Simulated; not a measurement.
# How long does CCSD(T) take for C4H2FNO3?

C4H2FNO3 (SMILES O=COc1coc(F)n1) has 11 atoms, and is taken here as neutral and with spin multiplicity 1. A run at the CCSD(T)/def2-SVP level (136 basis functions) finished in 38 s, on 4 threads of an Arm Neoverse V1. Every run below took under a minute.

Neighbour distances include: C–F 1.31 Å, C–O 1.21 to 1.39 Å, C–N 1.30 to 1.38 Å, C–C 1.38 Å. Single points, computed with an electronic-structure code. Each one ran with 4 threads of an Arm Neoverse V1.

| Method | Basis | Energy (hartree) | Correlation energy (hartree) | Wall time | Notes |
| --- | --- | --- | --- | --- | --- |
| MP2 | def2-TZVPP (307 functions) | −533.03370 | −1.74287 | 8.4 s | 9 frozen orbitals |
| CCSD(T) | def2-SVP (136 functions) | −532.11692 | −1.46138 | 38 s | 9 frozen orbitals |

No cost ratio is given, since the runs differ in settings.

Another geometry was used too. Neighbour distances include: C–F 1.30 Å, C–O 1.19 to 1.36 Å, C–N 1.28 to 1.37 Å, C–C 1.36 Å. Single point, computed with an electronic-structure code. Settings: def2-SVP (136 functions); no search from other starts. r²SCAN-D4 took 1.9 s on 4 threads of an Arm Neoverse V1. Result: energy −533.20229 hartree.

The CCSD(T)/def2-SVP run was launched with `dft run input.yaml --threads 4 --pin off --max-ram 7830MiB --events-out events.jsonl --progress --plain --runs-dir runs`.

Each time is the wall time of a single run on a shared host, where other jobs can slow it. The program was a development build of December 2026, and later builds may differ in speed. Unless noted, its times include a search for a lower state from other starts. The results hold for the settings shown, and need not be converged.
